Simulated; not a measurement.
# Sc2GeTe5: results and run times by method

The system is a crystal of composition Sc2GeTe5. A run at the r²SCAN level (8 atoms, 12×12×2 k mesh) needed 44 s, on 1 thread of an Intel Xeon 6975P-C (Granite Rapids). Every run below took under a minute.

Cell: 8 atoms, space group P-3m1, edges of 4.031, 4.031 and 18.353 Å, angles of 90°, 90° and 120°, 32.29 Å³ per atom. Single points with forces and stress, computed with an electronic-structure code. Settings: no spin polarisation. Each one ran with 1 thread of an Intel Xeon 6975P-C (Granite Rapids).
- PBE (plane waves to 420 eV with PAW; 6×6×2 mesh): 8.5 s; no gap, pressure 0.0 GPa, largest force 0.047 eV/Å
- r²SCAN (plane waves to 500 eV with PAW; 12×12×2 mesh): 44 s; no gap, pressure −0.5 GPa, largest force 0.200 eV/Å

No cost ratio is given, since the runs differ in settings.

The r²SCAN run was launched with `dft run input.yaml --threads 1 --pin off --max-ram 2560MiB --backend cpu --events-out ev --progress --plain --runs-dir out`.

Each time is the wall time of a single run on a shared host, where other jobs can slow it. The times of the program are those of a development build of December 2026. The results hold for the settings shown, and need not be converged.
